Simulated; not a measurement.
# How long does RPA@PBE take for Sn6Te12?

Sn6Te12 has 18 atoms, and is taken here as neutral and with spin multiplicity 1. A run at the RPA@PBE/def2-SVP level (468 basis functions) took 13 s, on one NVIDIA H100 GPU and 2 threads of an AMD EPYC 7R13 (Zen 3), building on an earlier run.

Neighbour distances: Te–Te 2.68 to 3.41 Å, Sn–Te 2.72 to 3.36 Å. Single points, run with an electronic-structure code. Settings: def2-SVP (468 functions); no search from other starts; core potential. Each run used one NVIDIA H100 GPU and 2 threads of an AMD EPYC 7R13 (Zen 3).

| Method | Energy (hartree) | Correlation energy (hartree) | HOMO–LUMO gap (eV) | Dipole (D) | Wall time | Notes |
| --- | --- | --- | --- | --- | --- | --- |
| PBE-D4 | −4502.77933 | – | 0.50 | 3.41 | 5.5 s | density fitting; started from an earlier run; also forces |
| r²SCAN-D4 | −4504.49842 | – | 0.57 | – | 4.7 s | density fitting; started from an earlier run |
| PBE0-D4 | −4502.96822 | – | 1.45 | – | 3.9 s | density fitting |
| MP2 | −4486.63513 | −2.09007 | – | – | 12 s | 72 frozen orbitals; started from an earlier run |
| RPA@PBE | −4487.50704 | −3.22074 | – | – | 13 s | 72 frozen orbitals; started from an earlier run |

No ratio to PBE-D4 is drawn for the higher levels, since the runs differ in settings.

The RPA@PBE run was launched with `dft run in.yaml --threads 2 --pin off --events-out ev --progress --plain --max-ram 31744MiB --backend cuda --devices 0, --max-vram 18GiB`.

Times are wall-clock times, each measured once on a shared host, where other jobs can slow it. Other jobs may have used the GPU too. The program was a development build of December 2026, and later builds may differ in speed. Results belong to these settings; their convergence is not shown here.
